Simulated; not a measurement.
# Al3As2N: results and run times by method

The system is a crystal of composition Al3As2N. A run at the HSE06 level (6 atoms, 6×6×6 k mesh) needed 4.6 min, on 4 threads of an Arm Neoverse V1. Every run below took under five minutes.

Cell: 6 atoms, space group I-4m2, edges of 8.103 Å, angles of 153.4°, 153.4° and 37.9°, 17.73 Å³ per atom. Single points with forces and stress, computed with an electronic-structure code. Settings: no spin polarisation.
- PBE (plane waves to 420 eV with PAW; 10×10×10 mesh; also bands on a path): 13 s on 4 threads of an Arm Neoverse V1; gap 0.26 eV, pressure 2.4 GPa, largest force 0.164 eV/Å
- r²SCAN (plane waves to 500 eV with PAW; 6×6×6 mesh): 5.7 s on 4 threads of an Arm Neoverse V2; gap 0.67 eV, pressure 0.0 GPa, largest force 0.005 eV/Å
- HSE06 (plane waves to 420 eV with PAW; 6×6×6 mesh; also bands on a path): 4.6 min on 4 threads of an Arm Neoverse V1; gap 0.96 eV, pressure 0.0 GPa, largest force 0.091 eV/Å
- PBE0 (plane waves to 420 eV with PAW; 6×6×6 mesh; also bands on a path): 4.8 min on 4 threads of an Arm Neoverse V1; gap 1.60 eV, pressure −0.1 GPa, largest force 0.077 eV/Å

No ratio to PBE is drawn for r²SCAN, HSE06 or PBE0, since the runs differ in hardware or settings.

Starting cell: 6 atoms, space group I-4m2, edges of 8.152 Å, angles of 153.3°, 153.3° and 38°, 18.14 Å³ per atom. Relaxation of cell and atoms, computed with an electronic-structure code. Settings: plane waves to 500 eV with PAW; an 8×8×8 k mesh; no spin polarisation. r²SCAN took 44 s on 4 threads of an Arm Neoverse V1. Result: relaxed volume 17.73 Å³/atom, gap 0.67 eV.

The HSE06 run was launched with `dft run input.yaml --threads 4 --pin off --max-ram 6451MiB --backend cpu --events-out ev --progress --plain --runs-dir out`.

Each time is the wall time of a single run on a shared host, where other jobs can slow it. The times of the program are those of a development build of December 2026. Gaps are read on the k mesh, which can miss the band edges. The results hold for the settings shown, and need not be converged.
